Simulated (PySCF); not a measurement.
# What OPBE and PBE0 cost for C3H10AsBO

C3H10AsBO has 16 atoms, and is taken here as neutral and with spin multiplicity 1. A TDDFT calculation at the PBE0/def2-SVPD level (221 basis functions) finished in 16 s in PySCF, on 1 thread of an AMD EPYC 9R45 (Zen 5). Every run below took under a minute.

Neighbour distances include: C–As 1.99 Å, B–O 1.33 Å, C–C 1.32 to 1.48 Å, As–H 1.50 to 1.51 Å. No bond of normal length joins C3H7As and BH3O, which come within 2.75 Å. TDDFT calculation with polarisability, run with PySCF 2.14.0 (with in-house routines). Settings: def2-SVPD (221 functions); density fitting. PBE0 (6 singlets and 2 triplets) took 16 s on 1 thread of an AMD EPYC 9R45 (Zen 5). Result: lowest singlet excitation 5.17 eV, HOMO–LUMO gap 5.99 eV.

Another geometry was used too. Neighbour distances include: C–As 1.99 Å, B–O 1.33 Å, C–C 1.32 to 1.48 Å, As–H 1.50 to 1.51 Å. No bond of normal length joins C3H7As and BH3O, which come within 2.77 Å. TDDFT calculation with polarisability, run with PySCF 2.14.0 (with in-house routines). Settings: def2-SVPD (221 functions); density fitting. OPBE (3 singlets and 5 triplets; Tamm–Dancoff) took 38 s on 1 thread of an Arm Neoverse V1. Result: lowest singlet excitation 4.09 eV, HOMO–LUMO gap 4.08 eV.

Each time is the wall time of a single run on a shared host, where other jobs can slow it. The results hold for the settings shown, and need not be converged.
